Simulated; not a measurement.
# B31BiAs32: results and run times by method

The system is a supercell of composition B31BiAs32 with a charge of +1 per cell. A run at the HSE06 level (64 atoms, 1×1×1 shifted k mesh) took 53 s, on one NVIDIA GB300 GPU and 8 threads of an Arm Neoverse V2.

Cell: 64 atoms, edges of 9.536 Å, angles of 90°, 13.55 Å³ per atom. Single point with forces, populations and analysis of states, computed with an electronic-structure code. Settings: plane waves to 420 eV with PAW; a 1×1×1 shifted k mesh; spin-polarised; symmetry off. HSE06 took 53 s on one NVIDIA GB300 GPU and 8 threads of an Arm Neoverse V2. Result: largest force 0.270 eV/Å.

At one k point in this cell, the results of HSE06 may be off.

Starting cell: 64 atoms, edges of 9.536 Å, angles of 90°, 13.55 Å³ per atom. Its atoms' positions may differ from those above. Relaxation of the atoms, computed with an electronic-structure code. Further output: populations. Settings: plane waves to 420 eV with PAW; a 1×1×1 shifted k mesh; spin-polarised; symmetry off. PBEsol took 9.4 s on one NVIDIA GB300 GPU and 8 threads of an Arm Neoverse V2. Result: gap 0.16 eV, net moment 1.00 μB.

The HSE06 run was launched with `dft run in.yaml --threads 8 --pin off --max-ram 118750MiB --runs-dir r --events-out ev --progress --plain --backend cuda --devices 0,`.

Times are wall-clock times, each measured once on a shared host, where other jobs can slow it. Other jobs may have used the GPU too. The times of the program are those of a development build of December 2026. With spin, its times can include a search for a lower state. Gaps lie between the cell's highest filled and lowest empty level on the k mesh. Results belong to these settings; their convergence is not shown here.
